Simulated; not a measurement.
What PBE and r²SCAN cost for NaSe2

The system is a periodic cell of composition NaSe2. A relaxation of cell and atoms at the r²SCAN level (24 atoms, 4×4×4 k mesh) took 19 min, on 6 threads of an Arm Neoverse N1.

Starting cell: 24 atoms, space group I-42d, edges of 9.448 Å, angles of 114.7°, 114.7° and 99.4°, 26.44 Å³ per atom. Relaxation of cell and atoms, run with an electronic-structure code. Settings: plane waves to 500 eV with PAW (an earlier set); a 4×4×4 k mesh; no spin polarisation. r²SCAN took 19 min on 6 threads of an Arm Neoverse N1. Result: relaxed volume 26.61 Å³/atom, gap 1.52 eV.

Starting cell: 24 atoms, space group I-42d, edges of 9.435 Å, angles of 113.8°, 113.8° and 101.1°, 26.52 Å³ per atom. Relaxation of cell and atoms, run with an electronic-structure code. Settings: plane waves to 420 eV with PAW; a 4×4×4 k mesh; no spin polarisation. PBE took 7.1 min on 4 threads of an Arm Neoverse V1. Result: relaxed volume 27.44 Å³/atom, gap 1.21 eV.

The r²SCAN run was launched with:
    dft run input.yaml --threads 6 --pin off --max-ram 14336MiB --backend cpu --events-out ev --progress --plain --runs-dir out

Each time is the wall time of a single run on a shared host, where other jobs can slow it. The program was a development build of December 2026, and later builds may differ in speed. Gaps are read on the k mesh, which can miss the band edges. The results hold for the settings shown, and need not be converged.
